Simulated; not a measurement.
# Sn29H36: results and run times by method

Sn29H36 has 65 atoms, and is taken here as neutral and with spin multiplicity 3, which need not be its ground state. A run at the PBE0-D4/def2-SVP level (934 basis functions) took 73 s, on one NVIDIA H100 GPU and 11 threads of an AMD EPYC 7R13 (Zen 3). Every run below took under five minutes.

Neighbour distances: Sn–Sn 2.82 to 2.83 Å, Sn–H 1.74 to 1.75 Å. Single points, computed with an electronic-structure code. Settings: def2-SVP (934 functions); unrestricted; no search from other starts; density fitting; core potential. Hardware for each run: one NVIDIA H100 GPU and 11 threads of an AMD EPYC 7R13 (Zen 3).

| Method | Energy (hartree) | Wall time | Notes |
| --- | --- | --- | --- |
| PBE-D4 | −6236.90507 | 31 s | started from an earlier run |
| PBE0-D4 | −6237.22661 | 73 s |  |

No cost ratio is given, since the runs differ in settings.

The PBE0-D4 run was launched with `dft run in.yaml --threads 11 --pin off --events-out ev --progress --plain --max-ram 174080MiB --backend cuda --devices 0, --max-vram 75GiB`.

Times are wall-clock times, each measured once on a shared host, where other jobs can slow it. The times of the program are those of a development build of December 2026. The results hold for the settings shown, and need not be converged.
